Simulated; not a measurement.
What PBE and CCSD(T) cost for CH8BClSi2

CH8BClSi2 (SMILES [SiH3]C([SiH3])BCl) has 13 atoms, and is taken here as neutral and with spin multiplicity 1. A run at the CCSD(T)/def2-TZVPP level (300 basis functions) took 7.4 min, on 4 threads of an Arm Neoverse N1. Every run below took under ten minutes.

Neighbour distances include: B–Cl 1.75 Å, Si–C 1.89 Å, B–C 1.53 Å, Si–H 1.49 Å. Single points, run with an electronic-structure code. Each one ran with 4 threads of an Arm Neoverse N1.

Method     Basis                       Energy (hartree)  Correlation energy (hartree)  HOMO–LUMO gap (eV)  Dipole (D)  Wall time  Notes
PBE-D4     def2-TZVPP (300 functions)  −1106.45563       –                             4.71                1.06        6.5 s      also forces
r²SCAN-D4  def2-TZVPP (300 functions)  −1106.92315       –                             5.31                1.11        13 s       also forces
PBE0-D4    def2-TZVPP (300 functions)  −1106.57195       –                             6.97                –           8.0 s
ωB97M-V    def2-TZVPP (300 functions)  −1106.93391       –                             11.16               1.07        29 s       also forces
ωB97X-V    def2-TZVPP (300 functions)  −1106.87687       –                             11.52               –           20 s
B2PLYP     def2-TZVPP (300 functions)  −1106.60611       –                             –                   –           14 s       17 frozen orbitals
MP2        def2-QZVPP (564 functions)  −1105.48912       −0.77549                      –                   –           58 s       17 frozen orbitals
CCSD(T)    def2-TZVPP (300 functions)  −1105.50668       −0.82680                      –                   –           7.4 min    17 frozen orbitals

On like hardware and at like settings, r²SCAN-D4/def2-TZVPP took about 2.0 times as long as PBE-D4/def2-TZVPP, and ωB97M-V/def2-TZVPP about 4.4 times. No ratio to PBE-D4/def2-TZVPP is drawn for the other higher levels, since the runs differ in settings.

The CCSD(T)/def2-TZVPP run was launched with:
    dft run in.yaml --threads 4 --pin off --events-out ev --progress --plain --max-ram 10444MiB

Times are wall-clock times, each measured once on a shared host, where other jobs can slow it. The times of the program are those of a development build of December 2026. Unless noted, its times include a search for a lower state from other starts. Results belong to these settings; their convergence is not shown here.
